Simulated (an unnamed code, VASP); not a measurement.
# Timings for Ga3Al5P8: PBEsol, HSE06 and more

The system is an interface cell of composition Ga3Al5P8. A run at the HSE06 level (16 atoms, 4×4×1 k mesh) finished in 21 min in VASP, on one NVIDIA H100 GPU and 4 MPI ranks on an AMD EPYC 7R13 (Zen 3).

Cell: 16 atoms, edges of 3.846, 3.846 and 21.901 Å, angles of 90°. Single points with forces and stress, run with VASP 6.6.1. Settings: no spin polarisation.

| Method | Basis | k mesh | Gap (eV) | Largest force (eV/Å) | Wall time | Hardware | Notes |
| --- | --- | --- | --- | --- | --- | --- | --- |
| PBEsol | PAW (Al, Ga_d, P), 400 eV | 6×6×1 | 1.33 | 0.018 | 8.5 min | 1 MPI rank, Intel Xeon Platinum 8259CL (Cascade Lake) |  |
| r²SCAN | PAW (Al, Ga_d, P), 440 eV | 4×4×1 | 1.75 | 0.069 | 19 min | 1 MPI rank, Intel Xeon Platinum 8259CL (Cascade Lake) |  |
| HSE06 | PAW (Al, Ga_d, P), 400 eV | 4×4×1 | 2.14 | 0.089 | 21 min | 1 × NVIDIA H100 + 4 MPI ranks, AMD EPYC 7R13 (Zen 3) | PRECFOCK = Fast |

No ratio to PBEsol is drawn for r²SCAN or HSE06, since the runs differ in hardware or settings. The times of r²SCAN and HSE06 include a first step with PBE, which took 4.8 min and 50 s. A busy host probably lengthened the run of HSE06.

The cell is the same as above. Single points with forces, populations and analysis of states, run with the unnamed code. Settings: a 4×4×1 k mesh; no spin polarisation. Each one ran with one NVIDIA H100 GPU and 4 threads of an AMD EPYC 7R13 (Zen 3).

| Method | Basis | Gap (eV) | Largest force (eV/Å) | Notes |
| --- | --- | --- | --- | --- |
| r²SCAN | PAW, 500 eV | 1.75 | 0.041 |  |
| HSE06 | PAW, 420 eV | 2.13 | 0.087 | also fields on a grid |

Each step of the HSE06 (VASP) run was launched with `mpirun -np 4 vasp_std > vasp.out`.

Each time is the wall time of a single run on a host shared with other jobs, which makes it rough. Other jobs may have used the GPU too. The unnamed code was a development build of December 2026. Gaps lie between the cell's highest filled and lowest empty level on the k mesh. Results belong to these settings; their convergence is not shown here.
